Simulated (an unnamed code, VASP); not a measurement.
# How long does HSE06 take for ThP?

The system is a crystal of composition ThP. A run at the HSE06 level (2 atoms, 6×6×6 k mesh) finished in 17 s in the unnamed code, on 4 threads of an Arm Neoverse V1.

Starting cell: 2 atoms, space group Fm-3m, edges of 4.118 Å, angles of 60°, 24.69 Å³ per atom. Relaxations of cell and atoms, computed with VASP 6.6.1. Settings: plane waves to 600 eV with PAW (P, Th); no spin polarisation. Hardware for each run: 1 MPI rank on an Intel Xeon 6975P-C (Granite Rapids).
- rSCAN (8×8×8 mesh): relaxed volume 25.21 Å³/atom, no gap
- r²SCAN (8×8×8 mesh): relaxed volume 25.26 Å³/atom, no gap
- r²SCAN50 (4×4×4 mesh): relaxed volume 24.77 Å³/atom, no gap

Another cell: 2 atoms, space group Fm-3m, edges of 4.120 Å, angles of 60°, 24.73 Å³ per atom. Single points with forces and stress, computed with the unnamed code. Settings: no spin polarisation.
- PBE (plane waves to 420 eV with PAW; 8×8×8 mesh): 0.98 s on 4 threads of an Arm Neoverse N1; no gap, pressure 1.8 GPa
- r²SCAN (plane waves to 500 eV with PAW; 8×8×8 mesh): 2.3 s on 4 threads of an Arm Neoverse N1; no gap, pressure 2.7 GPa
- HSE06 (plane waves to 420 eV with PAW; 6×6×6 mesh; also DOS and populations): 17 s on 4 threads of an Arm Neoverse V1; no gap, pressure 0.7 GPa

No ratio to PBE is drawn for r²SCAN or HSE06, since the runs differ in hardware or settings.

The HSE06 run was launched with `dft run input.yaml --threads 4 --pin off --max-ram 6144MiB --backend cpu --events-out ev --progress --plain --runs-dir out`.

Times are wall-clock times, each measured once on a shared host, where other jobs can slow it. The unnamed code was a development build of December 2026, and later builds may differ in speed. The 4×4×4 mesh is coarse, and a denser one would cost more. Results belong to these settings; their convergence is not shown here.
